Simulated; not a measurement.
# What r²SCAN and PBE0 cost for C3H7In

C3H7In (SMILES CC[CH2][In]) has 11 atoms, and is taken here as neutral and with spin multiplicity 3, which need not be its ground state. A run at the PBE0/def2-TZVPD level (230 basis functions) needed 37 s, on 2 threads of an Arm Neoverse V2.

Neighbour distances: In–C 2.28 Å, C–C 1.52 to 1.53 Å, C–H 1.10 to 1.11 Å. Single point, run with an electronic-structure code. Settings: def2-TZVPD (230 functions); unrestricted; core potential. PBE0 took 37 s on 2 threads of an Arm Neoverse V2. Result: energy −308.48293 hartree.

Another geometry was used too. Neighbour distances: In–C 2.34 Å, C–C 1.53 to 1.54 Å, C–H 1.09 to 1.10 Å. Single point, run with an electronic-structure code. Settings: def2-SVP (103 functions); unrestricted; no search from other starts; core potential. r²SCAN-D4 took 7.2 s on 2 threads of an Arm Neoverse V2. Result: energy −308.48620 hartree.

The PBE0/def2-TZVPD run was launched with `dft run input.yaml --threads 2 --pin off --max-ram 4350MiB --events-out events.jsonl --progress --plain --runs-dir runs`.

Each time is the wall time of a single run on a shared host, where other jobs can slow it. The program was a development build of December 2026, and later builds may differ in speed. Unless noted, its times include a search for a lower state from other starts. Results belong to these settings; their convergence is not shown here.
